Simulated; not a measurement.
# How long does HSE06 take for ZrO2?

The system is a periodic cell of composition ZrO2. A run at the HSE06 level (96 atoms, 1×1×1 shifted k mesh) took 16 min, on 7 threads of an Arm Neoverse V2.

Cell: 96 atoms, space group P1, edges of 10.133, 10.298 and 10.590 Å, angles of 90°, 99.6° and 90°, 11.35 Å³ per atom. Single points with forces, populations and analysis of states, run with an electronic-structure code. Settings: plane waves to 420 eV with PAW; a 1×1×1 shifted k mesh; no spin polarisation; symmetry off. Each one ran with 7 threads of an Arm Neoverse V2.

| Method | Gap (eV) | Largest force (eV/Å) | Wall time | Notes |
| --- | --- | --- | --- | --- |
| PBEsol | 2.17 | 9.236 | 2.2 min | also stress |
| HSE06 | 3.51 | 9.757 | 16 min |  |

No ratio is drawn from the two times, since the runs differ in settings. From PBEsol to HSE06 the gap goes from 2.17 to 3.51 eV. The forces show that the atoms are well away from equilibrium.

The HSE06 run was launched with `dft run in.yaml --threads 7 --pin off --max-ram 13300MiB --runs-dir r --events-out ev --progress --plain`.

Each time is the wall time of a single run on a host shared with other jobs, which makes it rough. The program was a development build of December 2026, and later builds may differ in speed. Gaps are read on the k mesh, which can miss the band edges. The results hold for the settings shown, and need not be converged.
